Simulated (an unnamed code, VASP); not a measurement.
How long does r²SCAN take for Eu2HgSn?

The system is a crystal of composition Eu2HgSn. A relaxation of cell and atoms at the r²SCAN level (4 atoms, 10×10×10 k mesh) took 10 min in the unnamed code, on 1 thread of an Arm Neoverse V1.

Starting cell: 4 atoms, space group Fm-3m, edges of 5.562 Å, angles of 60°, 30.42 Å³ per atom. Relaxation of cell and atoms, computed with the unnamed code. Further output: populations. Settings: plane waves to 500 eV with PAW; a 10×10×10 k mesh; spin-polarised. r²SCAN took 10 min on 1 thread of an Arm Neoverse V1. Result: relaxed volume 30.18 Å³/atom, no gap.

The cell is the same as at the start above. Single point with populations, run with VASP 6.6.1. Settings: plane waves to 600 eV with PAW (Eu, Hg, Sn_d); a 4×4×4 k mesh; spin-polarised; PBE. Result: pressure 0.0 GPa.

The r²SCAN run was launched with:
    dft run input.yaml --threads 1 --pin off --max-ram 2560MiB --backend cpu --events-out ev --progress --plain --runs-dir out

Each time is the wall time of a single run on a shared host, where other jobs can slow it. The unnamed code was a development build of December 2026, and later builds may differ in speed. With spin, its times can include a search for a lower state. Some runs may not have reached the lowest state. Results belong to these settings; their convergence is not shown here.
